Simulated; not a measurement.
# How long does r²SCAN take for GaSiNH6Cl?

GaSiNH6Cl has 10 atoms, and is taken here with a charge of +1 and with spin multiplicity 1. A run at the r²SCAN-D4/def2-SVP level (112 basis functions) took 1.4 s, on 2 threads of an Intel Xeon Platinum 8488C (Sapphire Rapids).

Neighbour distances include: Ga–Cl 2.52 Å, Ga–N 2.38 Å, Si–N 1.64 Å, Cl–H 1.28 Å. No bond of normal length joins GaSiNH4Cl, H and H, which come within 0.82 Å. Single points, computed with an electronic-structure code. Each run used 2 threads of an Intel Xeon Platinum 8488C (Sapphire Rapids).

| Method | Basis | Energy (hartree) | HOMO–LUMO gap (eV) | Wall time | Notes |
| --- | --- | --- | --- | --- | --- |
| r²SCAN-D4 | def2-SVP (112 functions) | −2731.99494 | 4.02 | 1.4 s | no search from other starts |
| HF | STO-3G (47 functions) | −2697.96427 | – | 0.89 s |  |

No ratio is drawn from the two times, since the runs differ in settings.

The r²SCAN-D4/def2-SVP run was launched with `dft run input.yaml --threads 2 --pin off --max-ram 4350MiB --events-out events.jsonl --progress --plain --runs-dir runs`.

Times are wall-clock times, each measured once on a shared host, where other jobs can slow it. The times of the program are those of a development build of December 2026. Unless noted, its times include a search for a lower state from other starts. Results belong to these settings; their convergence is not shown here.
